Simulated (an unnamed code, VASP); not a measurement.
# What PBE and HSE06 cost for AlOCl

The system is a crystal of composition AlOCl. A run at the HSE06 level (6 atoms, 6×4×2 k mesh) took 22 s in the unnamed code, on one NVIDIA H100 GPU and 2 threads of an AMD EPYC 7R13 (Zen 3).

Cell: 6 atoms, space group Pmmn, edges of 3.143, 3.611 and 7.784 Å, angles of 90°, 14.72 Å³ per atom. Single points with forces and stress, computed with the unnamed code. Settings: no spin polarisation.

| Method | Basis | k mesh | Gap (eV) | Pressure (GPa) | Largest force (eV/Å) | Wall time | Hardware | Notes |
| --- | --- | --- | --- | --- | --- | --- | --- | --- |
| PBE | PAW, 420 eV | 8×8×4 | 5.87 | 4.4 | 0.160 | 4.5 s | 2 threads, AMD EPYC 7R13 (Zen 3) | also bands on a path |
| r²SCAN | PAW, 500 eV | 6×6×2 | 6.74 | 0.9 | 0.033 | 5.3 s | 4 threads, Arm Neoverse N1 |  |
| HF | PAW, 420 eV | 6×4×2 | 15.37 | 0.5 | 0.262 | 2.1 min | 1 × NVIDIA H100 + 2 threads, AMD EPYC 7R13 (Zen 3) | also bands on a path and fields on a grid |
| HSE06 | PAW, 420 eV | 6×4×2 | 7.45 | 0.6 | 0.127 | 22 s | 1 × NVIDIA H100 + 2 threads, AMD EPYC 7R13 (Zen 3) | also bands on a path |
| PBE0 | PAW, 420 eV | 6×4×2 | 8.20 | 0.6 | 0.129 | 34 s | 1 × NVIDIA H100 + 2 threads, AMD EPYC 7R13 (Zen 3) | also bands on a path |

No ratio to PBE is drawn for r²SCAN, HSE06 or PBE0, since the runs differ in hardware and settings.

The cell is the same as above. Single points with forces and stress, run with VASP 6.6.1. Settings: no spin polarisation.

| Method | Basis | k mesh | Gap (eV) | Pressure (GPa) | Largest force (eV/Å) |
| --- | --- | --- | --- | --- | --- |
| PBE | PAW (Al, Cl, O), 600 eV | 4×4×2 | 5.91 | 4.2 | 0.188 |
| HF | PAW (Al, Cl, O), 520 eV | 6×4×2 | 13.14 | 0.2 | 0.237 |
| HSE06 | PAW (Al, Cl, O), 520 eV | 6×4×2 | 7.45 | 0.6 | 0.141 |

Starting cell: 6 atoms, space group Pmmn, edges of 3.601, 3.591 and 7.630 Å, angles of 90°, 16.44 Å³ per atom. Relaxation of the atoms, run with the unnamed code. Further output: DOS, Bader charges, populations and fields on a grid. Settings: plane waves to 500 eV with PAW; a 7×7×3 k mesh; no spin polarisation; started from an earlier run. r²SCAN took 80 s on 2 threads of an Arm Neoverse V1. Result: gap 5.02 eV.

The r²SCAN (relaxation) run was launched with `dft run input.yaml --threads 2 --pin off --max-ram 3584MiB --backend cpu --events-out ev --progress --plain --runs-dir out`.

Each time is the wall time of a single run on a host shared with other jobs, which makes it rough. Other jobs may have used the GPU too. The times of the unnamed code are those of a development build of December 2026. Gaps are read on the k mesh, which can miss the band edges. Results belong to these settings; their convergence is not shown here.
